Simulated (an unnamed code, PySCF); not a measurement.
# C2H5O2 at 4 levels of theory: results, times and hardware

C2H5O2 (SMILES COC[O-]) has 9 atoms, and is taken here with a charge of −1 and with spin multiplicity 1. A run at the CCSD(T)/def2-SVPD level (126 basis functions) took 14 s in the unnamed code, on 2 threads of an Arm Neoverse V2.

Neighbour distances: C–O 1.29 to 1.55 Å, C–H 1.11 to 1.14 Å. Single points, computed with the unnamed code. Each one ran with 2 threads of an Arm Neoverse V2.

| Method | Basis | Energy (hartree) | Correlation energy (hartree) | Wall time | Notes |
| --- | --- | --- | --- | --- | --- |
| MP2 | def2-TZVPPD (239 functions) | −229.27077 | −0.85570 | 3.6 s | 4 frozen orbitals |
| CCSD(T) | def2-SVPD (126 functions) | −228.92627 | −0.76662 | 14 s | 4 frozen orbitals |

No ratio is drawn from the two times, since the runs differ in settings.

Another geometry was used too. Neighbour distances: C–O 1.29 to 1.52 Å, C–H 1.11 to 1.15 Å. NMR calculation, computed with PySCF 2.14.0 (with in-house routines). Settings: pcSseg-1 (93 functions); density fitting; PBE0. Result: mean C shielding 104.8 ppm, mean H shielding 26.87 ppm, HOMO–LUMO gap 5.81 eV.

Another geometry was used too. Neighbour distances: C–O 1.26 to 1.56 Å, C–H 1.10 to 1.15 Å. Single point, run with the unnamed code. Settings: def2-SVPD (126 functions); no search from other starts. r²SCAN-D4 took 1.3 s on 2 threads of an Arm Neoverse V2. Result: energy −229.37270 hartree.

The CCSD(T)/def2-SVPD run was launched with `dft run input.yaml --threads 2 --pin off --max-ram 4350MiB --events-out events.jsonl --progress --plain --runs-dir runs`.

Times are wall-clock times, each measured once on a host shared with other jobs, which makes it rough. The times of the unnamed code are those of a development build of December 2026. Unless noted, its times include a search for a lower state from other starts. Results belong to these settings; their convergence is not shown here.
